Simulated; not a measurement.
# Cr2AgS4 at 2 levels of theory: results, times and hardware

The system is a crystal of composition Cr2AgS4. A run at the r²SCAN level (14 atoms, 6×6×6 k mesh) finished in 8.9 min, on 1 thread of an Arm Neoverse N1. Every run below took under ten minutes.

Cell: 14 atoms, space group Fd-3m, edges of 7.169 Å, angles of 60°, 18.61 Å³ per atom. Single points with forces, stress, populations and field gradients, run with an electronic-structure code. Settings: a 6×6×6 k mesh; spin-polarised. Each one ran with 1 thread of an Arm Neoverse N1.

| Method | Basis | Gap (eV) | Pressure (GPa) | Largest force (eV/Å) | Net moment (μB) | Wall time |
| --- | --- | --- | --- | --- | --- | --- |
| PBE | PAW, 420 eV | none | 0.1 | 0.188 | 10.15 | 4.3 min |
| r²SCAN | PAW, 500 eV | none | 0.1 | 0.029 | 10.30 | 8.9 min |

No ratio is drawn from the two times, since the runs differ in settings.

The r²SCAN run was launched with `dft run input.yaml --threads 1 --pin off --max-ram 3072MiB --backend cpu --events-out ev --progress --plain --runs-dir out`.

Each time is the wall time of a single run on a shared host, where other jobs can slow it. The program was a development build of December 2026, and later builds may differ in speed. With spin, its times can include a search for a lower state. The results hold for the settings shown, and need not be converged.
